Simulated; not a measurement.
# Si47C47Sb: results and run times by method

The system is a supercell of composition Si47C47Sb. A run at the HSE06 level (95 atoms, 1×1×1 shifted k mesh) took 8.1 min, on 8 threads of an AMD EPYC 7R43 (Zen 3), building on an earlier run. Every run below took under ten minutes.

Cell: 95 atoms, edges of 10.718, 10.718 and 10.129 Å, angles of 90°, 90° and 120°, 10.61 Å³ per atom. Single points with forces, computed with an electronic-structure code. Settings: spin-polarised; total moment held. Each run used 8 threads of an AMD EPYC 7R43 (Zen 3).
- PBE (plane waves to 420 eV with PAW (an earlier set); 2×2×2 shifted mesh; started from an earlier run; also populations, field gradients and analysis of states): 96 s; gap 0.38 eV, largest force 0.067 eV/Å, net moment 3.00 μB
- r²SCAN (plane waves to 500 eV with PAW (an earlier set); 1×1×1 shifted mesh): 39 s; gap 0.87 eV, largest force 0.229 eV/Å, net moment 3.00 μB
- HSE06 (plane waves to 420 eV with PAW (an earlier set); 1×1×1 shifted mesh; started from an earlier run; also populations, field gradients and analysis of states): 8.1 min; largest force 0.428 eV/Å

No ratio to PBE is drawn for r²SCAN or HSE06, since the runs differ in settings. At one k point in this cell, the results of HSE06 may be off.

The HSE06 run was launched with `dft run input.yaml --threads 8 --pin off --max-ram 19783MiB --backend cpu --events-out ev --progress --plain --runs-dir out`.

Each time is the wall time of a single run on a shared host, where other jobs can slow it. The times of the program are those of a development build of December 2026. With spin, its times can include a search for a lower state. Gaps lie between the cell's highest filled and lowest empty level on the k mesh. Results belong to these settings; their convergence is not shown here.
